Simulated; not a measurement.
# What HF and r²SCAN cost for CCuNP

CCuNP (SMILES [C+]#[N+][P-][Cu]) has 4 atoms, and is taken here with a charge of +1 and with spin multiplicity 1. A run at the r²SCAN-D4/def2-SVP level (77 basis functions) finished in 3.9 s, on 1 thread of an Arm Neoverse V1.

Neighbour distances: Cu–P 2.35 Å, P–N 1.61 Å, C–N 1.19 Å. Single points, computed with an electronic-structure code. Each one ran with 1 thread of an Arm Neoverse V1.

| Method | Basis | Energy (hartree) | Wall time | Notes |
| --- | --- | --- | --- | --- |
| r²SCAN-D4 | def2-SVP (77 functions) | −2073.83579 | 3.9 s | no search from other starts |
| HF | STO-3G (37 functions) | −2048.06648 | 2.8 s |  |

No cost ratio is given, since the runs differ in settings.

The r²SCAN-D4/def2-SVP run was launched with `dft run input.yaml --threads 1 --pin off --max-ram 2610MiB --events-out events.jsonl --progress --plain --runs-dir runs`.

Each time is the wall time of a single run on a shared host, where other jobs can slow it. The times of the program are those of a development build of December 2026. Unless noted, its times include a search for a lower state from other starts. Results belong to these settings; their convergence is not shown here.
